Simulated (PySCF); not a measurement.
# What PW91 and PBE0 cost for C2H7FOSi2

C2H7FOSi2 (SMILES FC1C[SiH2]O[SiH2]1) has 13 atoms, and is taken here as neutral and with spin multiplicity 1. An NMR calculation at the PBE0/pcSseg-1 level (151 basis functions) finished in 15 s in PySCF, on 1 thread of an Arm Neoverse V2. Every run below took under a minute.

Neighbour distances include: Si–O 1.64 Å, Si–C 1.91 to 1.93 Å, C–F 1.39 Å, C–C 1.53 Å. NMR calculations, run with PySCF 2.14.0 (with in-house routines). Settings: density fitting. Each run used 1 thread of an Arm Neoverse V2.

| Method | Basis | Mean C shielding (ppm) | Mean H shielding (ppm) | HOMO–LUMO gap (eV) | Wall time | Notes |
| --- | --- | --- | --- | --- | --- | --- |
| PW91 | MINI (45 functions) | 176.9 | 27.46 | 5.62 | 5.0 s |  |
| BHandHLYP | ANO-RCC-VDZP (127 functions) | 135.3 | 27.95 | 10.26 | 22 s | also field gradients |
| PBE0 | pcSseg-1 (151 functions) | 130.9 | 27.47 | 8.04 | 15 s | also field gradients |

No ratio to PW91/MINI is drawn for BHandHLYP/ANO-RCC-VDZP or PBE0/pcSseg-1, since the runs differ in settings.

Times are wall-clock times, each measured once on a host shared with other jobs, which makes it rough. Results belong to these settings; their convergence is not shown here.
